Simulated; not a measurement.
GaBr3 at 8 levels of theory: results, times and hardware

GaBr3 has 4 atoms, and is taken here as neutral and with spin multiplicity 3, which need not be its ground state. A run at the CCSD(T)/def2-SVP level (128 basis functions) needed 63 s, on 4 threads of an Arm Neoverse V2, building on an earlier run. Every run below took under five minutes.

Neighbour distances: Br–Br 2.98 Å, Ga–Br 2.35 to 2.55 Å. Single points, computed with an electronic-structure code. Settings: unrestricted; no search from other starts. Each run used 4 threads of an Arm Neoverse V2.

Method     Basis                      Energy (hartree)  Correlation energy (hartree)  Wall time  Notes
PBE-D4     def2-TZVP (192 functions)  −9645.95596       –                             3.5 s      started from an earlier run
r²SCAN-D4  def2-TZVP (192 functions)  −9647.34459       –                             9.5 s      started from an earlier run
HF         STO-3G (72 functions)      −9535.06879       –                             2.2 s
PBE0-D4    def2-TZVP (192 functions)  −9646.25403       –                             9.0 s      started from an earlier run
ωB97M-V    def2-TZVP (192 functions)  −9646.85486       –                             26 s       started from an earlier run
ωB97X-V    def2-TZVP (192 functions)  −9646.49488       –                             19 s       started from an earlier run
MP2        def2-TZVP (192 functions)  −9641.59273       −1.01263                      10 s       36 frozen orbitals; started from an earlier run
CCSD(T)    def2-SVP (128 functions)   −9640.27810       −0.89447                      63 s       36 frozen orbitals; started from an earlier run

No ratio to PBE-D4/def2-TZVP is drawn for the higher levels, because of different settings or a start from an earlier run.

The CCSD(T)/def2-SVP run was launched with:
    dft run in.yaml --threads 4 --pin off --events-out ev --progress --plain --max-ram 4787MiB

Times are wall-clock times, each measured once on a host shared with other jobs, which makes it rough. The times of the program are those of a development build of December 2026. Results belong to these settings; their convergence is not shown here.
